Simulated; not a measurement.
# Timings for KYTe2: PBEsol and r²SCAN

The system is a crystal of composition KYTe2. A relaxation of cell and atoms at the r²SCAN+rVV10 level (8 atoms, 4×4×4 k mesh) took 40 s, on 4 threads of an AMD EPYC 9R45 (Zen 5). Every run below took under a minute.

Starting cell: 8 atoms, space group I-42d, edges of 7.623 Å, angles of 114.6°, 114.6° and 99.6°, 41.70 Å³ per atom. Relaxation of cell and atoms, run with an electronic-structure code. Settings: plane waves to 500 eV with PAW; a 4×4×4 k mesh; no spin polarisation. r²SCAN+rVV10 took 40 s on 4 threads of an AMD EPYC 9R45 (Zen 5). Result: relaxed volume 41.98 Å³/atom, gap 2.50 eV.

Starting cell: 8 atoms, space group I-42d, edges of 8.041 Å, angles of 131.5°, 131.5° and 71.1°, 35.73 Å³ per atom. Relaxation of cell and atoms, run with an electronic-structure code. Further output: fields on a grid. Settings: plane waves to 420 eV with PAW; a 4×4×4 k mesh; no spin polarisation. PBEsol took 32 s on 4 threads of an AMD EPYC 9R45 (Zen 5). Result: relaxed volume 41.70 Å³/atom, gap 2.11 eV.

The r²SCAN+rVV10 run was launched with `dft run input.yaml --threads 4 --pin off --max-ram 4608MiB --backend cpu --events-out ev --progress --plain --runs-dir out`.

Each time is the wall time of a single run on a shared host, where other jobs can slow it. The program was a development build of December 2026, and later builds may differ in speed. Gaps are read on the k mesh, which can miss the band edges. The results hold for the settings shown, and need not be converged.
